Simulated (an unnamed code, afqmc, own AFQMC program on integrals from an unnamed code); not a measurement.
The cost of calculations on AlN

AlN has 2 atoms, and is taken here with a charge of +1 and with spin multiplicity 2. A run at the CCSDT(Q)/cc-pVTZ level (64 basis functions) needed 58 s in the unnamed code, on 1 thread of an Arm Neoverse V2.

Neighbour distances: Al–N 1.79 Å. Single points, run with the unnamed code.

Method         Basis                   Energy (hartree)  Correlation energy (hartree)  Wall time  Hardware                                             Notes
PBE            cc-pVTZ (64 functions)  −296.53711        –                             5.5 s      1 thread, Arm Neoverse V2                            unrestricted
r²SCAN         cc-pVTZ (64 functions)  −296.68316        –                             13 s       1 thread, Arm Neoverse V2                            unrestricted
HF             cc-pVTZ (64 functions)  −296.01997        –                             1.7 s      1 thread, Arm Neoverse V2                            unrestricted
B3LYP          cc-pVTZ (64 functions)  −296.75925        –                             4.5 s      1 thread, Arm Neoverse V2                            unrestricted
HSE06          cc-pVTZ (64 functions)  −296.55362        –                             5.5 s      1 thread, Arm Neoverse V2                            unrestricted
PBE0           cc-pVTZ (64 functions)  −296.56193        –                             4.7 s      1 thread, Arm Neoverse V2                            unrestricted
B2PLYP         cc-pVTZ (64 functions)  −296.58449        –                             6.5 s      1 thread, Arm Neoverse V2                            6 frozen orbitals; unrestricted
RPA@PBE        cc-pVTZ (64 functions)  −296.31226        −0.31404                      9.5 s      1 thread, Arm Neoverse V2                            6 frozen orbitals; unrestricted
MRCISD+Q(3,7)  cc-pVDZ (32 functions)  −296.12591        –                             15 s       1 thread, Intel Xeon Platinum 8259CL (Cascade Lake)  frozen core; restricted open-shell
CCSD(T)        cc-pVTZ (64 functions)  −296.18835        −0.26234                      8.0 s      1 thread, Arm Neoverse V2                            6 frozen orbitals; restricted open-shell
CCSDT(Q)       cc-pVTZ (64 functions)  −296.19193        −0.26592                      58 s       1 thread, Arm Neoverse V2                            6 frozen orbitals; restricted open-shell
CCSDTQ         cc-pVDZ (32 functions)  −296.13023        −0.22822                      12 s       1 × NVIDIA H100 + 2 threads, AMD EPYC 7R13 (Zen 3)   6 frozen orbitals; restricted open-shell
full CI        cc-pVDZ (32 functions)  −296.13032        –                             4.2 s      1 × NVIDIA H100 + 2 threads, AMD EPYC 7R13 (Zen 3)   6 frozen orbitals; restricted open-shell

No ratio to PBE/cc-pVTZ is drawn for the higher levels, because of different hardware or settings or searches for a lower state. ⟨S²⟩ of the unrestricted determinant reaches 1.77, against 0.75 for a pure spin state. CCSDT(Q)/cc-pVTZ lies 3.58 millihartree below CCSD(T)/cc-pVTZ. The T1 diagnostic reaches 0.092, so coupled cluster is less dependable here than usual.

Another geometry was used too. Neighbour distances: Al–N 1.67 Å. Single points, computed with the unnamed code. Settings: unrestricted.

Method  Basis                       Energy (hartree)  Wall time  Hardware                                            Notes
PBE     cc-pVTZ (64 functions)      −296.52208        6.5 s      1 thread, Arm Neoverse V2
r²SCAN  def2-QZVPP (127 functions)  −296.67655        23 s       1 × NVIDIA H100 + 2 threads, AMD EPYC 7R13 (Zen 3)
PBE0    def2-QZVPP (127 functions)  −296.55554        14 s       1 × NVIDIA H100 + 2 threads, AMD EPYC 7R13 (Zen 3)
B2PLYP  def2-QZVPP (127 functions)  −296.58043        11 s       1 × NVIDIA H100 + 2 threads, AMD EPYC 7R13 (Zen 3)  6 frozen orbitals

No ratio to PBE/cc-pVTZ is drawn for r²SCAN/def2-QZVPP, PBE0/def2-QZVPP or B2PLYP/def2-QZVPP, since the runs differ in hardware and settings. ⟨S²⟩ of the unrestricted determinant reaches 1.76, against 0.75 for a pure spin state.

Neighbour distances: Al–N 1.79 Å. Single point, run with afqmc (an in-house AFQMC program). Settings: aug-cc-pVDZ (50 functions); restricted open-shell; 7 correlated electrons; integrals made beforehand. AFQMC/CISD (phaseless, with the CISD trial state; statistical error 0.74 millihartree) result: energy −296.13543 hartree.

The CCSDT(Q)/cc-pVTZ run was launched with:
    dft run in.yaml --threads 1 --pin off --events-out ev --progress --plain --max-ram 2393MiB

Times are wall-clock times, each measured once on a host shared with other jobs, which makes it rough. Other jobs may have used the GPU too. The times of the unnamed code are those of a development build of December 2026. Unless noted, its times include a search for a lower state from other starts. The results hold for the settings shown, and need not be converged.
